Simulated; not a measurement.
# What r²SCAN and CCSD(T) cost for C6H5F3

C6H5F3 (SMILES C=C(C#CC)C(F)(F)F) has 14 atoms, and is taken here as neutral and with spin multiplicity 1. A run at the CCSD(T)/def2-SVP level (151 basis functions) took 59 s, on 4 threads of an Arm Neoverse V1. Every run below took under five minutes.

Neighbour distances: C–F 1.35 Å, C–C 1.23 to 1.52 Å, C–H 1.10 to 1.11 Å. Single points, run with an electronic-structure code. Hardware for each run: 4 threads of an Arm Neoverse V1.

| Method | Basis | Energy (hartree) | Correlation energy (hartree) | Wall time | Notes |
| --- | --- | --- | --- | --- | --- |
| MP2 | def2-TZVPP (349 functions) | −530.27161 | −1.68806 | 11 s | 9 frozen orbitals |
| CCSD(T) | def2-SVP (151 functions) | −529.37915 | −1.42257 | 59 s | 9 frozen orbitals |

No cost ratio is given, since the runs differ in settings.

Another geometry was used too. Neighbour distances: C–F 1.34 to 1.35 Å, C–C 1.20 to 1.51 Å, C–H 1.08 to 1.09 Å. Single point, computed with an electronic-structure code. Settings: def2-SVP (151 functions); no search from other starts. r²SCAN-D4 took 1.7 s on 4 threads of an Arm Neoverse V1. Result: energy −530.44329 hartree.

The CCSD(T)/def2-SVP run was launched with `dft run input.yaml --threads 4 --pin off --max-ram 7830MiB --events-out events.jsonl --progress --plain --runs-dir runs`.

Each time is the wall time of a single run on a host shared with other jobs, which makes it rough. The program was a development build of December 2026, and later builds may differ in speed. Unless noted, its times include a search for a lower state from other starts. The results hold for the settings shown, and need not be converged.
